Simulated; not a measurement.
# C12H10F12FeO6: results and run times by method

C12H10F12FeO6 has 41 atoms, and is taken here with a charge of +1 and with spin multiplicity 6, which need not be its ground state. A run at the B3LYP-D4/def2-SVP level (501 basis functions) took 20 s, on one NVIDIA H100 GPU and 2 threads of an AMD EPYC 7R13 (Zen 3), building on an earlier run. Every run below took under a minute.

Neighbour distances include: Fe–O 2.00 to 2.20 Å, C–F 1.34 to 1.37 Å, C–O 1.27 to 1.43 Å, C–C 1.41 to 1.54 Å. Single points, computed with an electronic-structure code. Settings: def2-SVP (501 functions); unrestricted; no search from other starts; density fitting. Hardware for each run: one NVIDIA H100 GPU and 2 threads of an AMD EPYC 7R13 (Zen 3).
- BLYP-D4 (started from an earlier run): 13 s; energy −3374.42706 hartree
- PBE-D4 (started from an earlier run): 12 s; energy −3372.29591 hartree
- r²SCAN-D4 (started from an earlier run): 15 s; energy −3373.65050 hartree
- B3LYP-D4 (started from an earlier run): 20 s; energy −3374.67871 hartree
- PBE0-D4: 13 s; energy −3372.28415 hartree
- r²SCAN0-D4 (started from an earlier run): 15 s; energy −3373.30020 hartree

No ratio to PBE-D4 is drawn for the higher levels, because of different settings or a start from an earlier run.

The B3LYP-D4 run was launched with `dft run in.yaml --threads 2 --pin off --events-out ev --progress --plain --max-ram 32768MiB --backend cuda --devices 0, --max-vram 18GiB`.

Each time is the wall time of a single run on a host shared with other jobs, which makes it rough. Other jobs may have used the GPU too. The times of the program are those of a development build of December 2026. The results hold for the settings shown, and need not be converged.
